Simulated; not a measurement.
# Timings for YTe2: LDA, r²SCAN and more

The system is a crystal of composition YTe2. A run at the r²SCAN level (3 atoms, 10×10×10 k mesh) took 37 s, on 2 threads of an Arm Neoverse V1.

Cell: 3 atoms, space group R-3m, edges of 7.330 Å, angles of 34.1°, 36.82 Å³ per atom. Single points with forces, stress and populations, run with an electronic-structure code. Settings: a 10×10×10 k mesh; no spin polarisation. Each one ran with 2 threads of an Arm Neoverse V1.

| Method | Basis | Gap (eV) | Pressure (GPa) | Largest force (eV/Å) | Wall time | Notes |
| --- | --- | --- | --- | --- | --- | --- |
| LDA | PAW, 420 eV | none | −3.2 | 0.274 | 10 s |  |
| PBEsol | PAW, 420 eV | none | −2.0 | 0.141 | 11 s |  |
| r²SCAN | PAW, 500 eV | none | −0.1 | 0.064 | 37 s | also fields on a grid |

No ratio to LDA is drawn for r²SCAN, since the runs differ in settings.

The r²SCAN run was launched with `dft run input.yaml --threads 2 --pin off --max-ram 2662MiB --backend cpu --events-out ev --progress --plain --runs-dir out`.

Times are wall-clock times, each measured once on a shared host, where other jobs can slow it. The times of the program are those of a development build of December 2026. The results hold for the settings shown, and need not be converged.
